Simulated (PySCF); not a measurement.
# What r²SCAN and CCSDT cost for SnTe

SnTe (SMILES [Sn][Te]) has 2 atoms, and is taken here as neutral and with spin multiplicity 3, which need not be its ground state. A run at the CCSDT/STO-6G level (54 basis functions) took 11 s in PySCF, on 1 thread of an Arm Neoverse V1. Every run below took under a minute.

Neighbour distances: Sn–Te 2.52 Å. Single points, computed with PySCF 2.14.0. Settings: STO-6G (54 functions); unrestricted. Hardware for each run: 1 thread of an Arm Neoverse V1.

| Method | Energy (hartree) | Correlation energy (hartree) | Dipole (D) | Wall time | Notes |
| --- | --- | --- | --- | --- | --- |
| r²SCAN | −12579.78156 | – | 4.22 | 35 s |  |
| B3LYP | −12579.39168 | – | 3.89 | 14 s |  |
| M06-2X | −12579.87335 | – | 4.71 | 28 s |  |
| PBE0 | −12578.82439 | – | 4.26 | 15 s |  |
| B2PLYP | −12578.34154 | – | – | 17 s | 36 frozen orbitals |
| MP2 | −12575.04886 | −0.01447 | – | 7.5 s | 36 frozen orbitals |
| CISD | −12575.06857 | −0.03419 | – | 8.1 s | 36 frozen orbitals |
| CCSD(T) | −12575.07157 | −0.03719 | – | 8.4 s | 36 frozen orbitals |
| CCSDT | −12575.07237 | −0.03798 | – | 11 s | 36 frozen orbitals |

At the same numerical settings on the same kind of machine, CISD took about 0.23 times as long as r²SCAN, CCSD(T) about 0.24 times and CCSDT about 0.32 times. A ratio under one can come from fewer iterations or a quieter host. ⟨S²⟩ of the unrestricted determinant reaches 2.67, against 2.00 for a pure spin state. CCSDT lies 0.80 millihartree below CCSD(T). The T1 diagnostic reaches 0.052, so coupled cluster is less dependable here than usual.

The CCSDT run was launched with `OMP_NUM_THREADS=1 python run.py`.

Each time is the wall time of a single run on a shared host, where other jobs can slow it. Results belong to these settings; their convergence is not shown here.
